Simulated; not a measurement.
# Timings for NbB: PBE, CCSDTQ and more

NbB has 2 atoms, and is taken here as neutral and with spin multiplicity 1. A run at the CCSDTQ/def2-SVP level (45 basis functions) finished in 8.0 s, on one NVIDIA H100 GPU and 2 threads of an AMD EPYC 7R13 (Zen 3). Every run below took under five minutes.

Neighbour distances: Nb–B 1.76 Å. The geometry need not be a minimum. Single points, computed with an electronic-structure code. Settings: core potential.

| Method | Basis | Energy (hartree) | Correlation energy (hartree) | Wall time | Hardware | Notes |
| --- | --- | --- | --- | --- | --- | --- |
| PBE | def2-TZVPP (87 functions) | −81.55724 | – | 36 s | 1 thread, Arm Neoverse V2 | unrestricted |
| revPBE | def2-TZVPP (87 functions) | −81.62700 | – | 34 s | 1 thread, Arm Neoverse V2 | unrestricted |
| r²SCAN | def2-TZVPP (87 functions) | −81.58018 | – | 2.0 min | 1 thread, Arm Neoverse V2 | unrestricted |
| HF | def2-TZVPP (87 functions) | −80.82684 | – | 15 s | 1 thread, Arm Neoverse V2 | unrestricted |
| B3LYP | def2-TZVPP (87 functions) | −81.59650 | – | 25 s | 1 thread, Arm Neoverse V2 | unrestricted |
| PBE0 | def2-TZVPP (87 functions) | −81.52321 | – | 16 s | 1 thread, Arm Neoverse V2 | unrestricted |
| ωB97M-V | def2-TZVPP (87 functions) | −81.47170 | – | 50 s | 1 thread, Arm Neoverse V2 | unrestricted |
| B2PLYP | def2-TZVPP (87 functions) | −81.38347 | – | 82 s | 1 thread, Arm Neoverse V2 | 5 frozen orbitals; unrestricted |
| RPA@PBE | def2-TZVPP (87 functions) | −81.19191 | −0.40294 | 42 s | 1 thread, Arm Neoverse V2 | 5 frozen orbitals; unrestricted |
| CCSD(T) | def2-TZVPP (87 functions) | −81.07235 | −0.27878 | 8.5 s | 1 thread, Arm Neoverse V2 | 5 frozen orbitals |
| CCSDT(Q) | def2-TZVPP (87 functions) | −81.07684 | −0.28328 | 77 s | 1 thread, Arm Neoverse V2 | 5 frozen orbitals |
| CCSDTQ | def2-SVP (45 functions) | −80.99241 | −0.24552 | 8.0 s | 1 × NVIDIA H100 + 2 threads, AMD EPYC 7R13 (Zen 3) | 5 frozen orbitals |

At the same numerical settings on the same kind of machine, CCSDT(Q)/def2-TZVPP took about 9.0 times as long as CCSD(T)/def2-TZVPP. No ratio to CCSD(T)/def2-TZVPP is drawn for CCSDTQ/def2-SVP, since the runs differ in hardware and settings. ⟨S²⟩ of the unrestricted determinant reaches 2.30, against 0.00 for a pure spin state. CCSDT(Q)/def2-TZVPP lies 4.49 millihartree below CCSD(T)/def2-TZVPP.

The CCSDTQ/def2-SVP run was launched with `dft run in.yaml --threads 2 --pin off --events-out ev --progress --plain --max-ram 16896MiB --backend cuda --devices 0, --max-vram 18GiB`.

Times are wall-clock times, each measured once on a shared host, where other jobs can slow it. Other jobs may have used the GPU too. The times of the program are those of a development build of December 2026. Unless noted, its times include a search for a lower state from other starts. Results belong to these settings; their convergence is not shown here.
